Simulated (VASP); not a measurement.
What PBEsol and r²SCAN cost for Y2Ga12

The system is a disordered cell of composition Y2Ga12. A run at the r²SCAN level (14 atoms, 3×3×3 shifted k mesh) finished in 27 min in VASP, with 1 MPI rank on an Intel Xeon.

Cell: 14 atoms, edges of 7.123, 5.592 and 7.722 Å, angles of 105.7°, 83.7° and 99.3°, 20.83 Å³ per atom. Single point with forces and stress, computed with VASP 6.6.1. Settings: plane waves to 520 eV with PAW (Ga_d, Y_sv); a 2×3×2 k mesh; no spin polarisation. PBEsol took 5.8 min with 1 MPI rank on an Intel Xeon Platinum 8375C (Ice Lake). Result: no gap, pressure 0.3 GPa, largest force 2.986 eV/Å.

The forces show that the atoms are well away from equilibrium.

Another structure of this composition: 14 atoms, edges of 5.830, 7.465 and 6.789 Å, angles of 97°, 73.2° and 98°, 19.94 Å³ per atom. Single point with forces, stress and fields on a grid, run with VASP 6.6.1. Settings: plane waves to 520 eV with PAW (Ga_d, Y_sv); a 3×3×3 shifted k mesh; no spin polarisation. r²SCAN took 27 min with 1 MPI rank on an Intel Xeon. Result: no gap, pressure 3.7 GPa, largest force 0.871 eV/Å.

The forces show that the atoms are well away from equilibrium. The time of r²SCAN includes a first step with PBE, which took 7.5 min.

Each step of the r²SCAN run was launched with:
    mpirun -np 1 vasp_std > vasp.out

Times are wall-clock times, each measured once on a shared host, where other jobs can slow it. The results hold for the settings shown, and need not be converged.
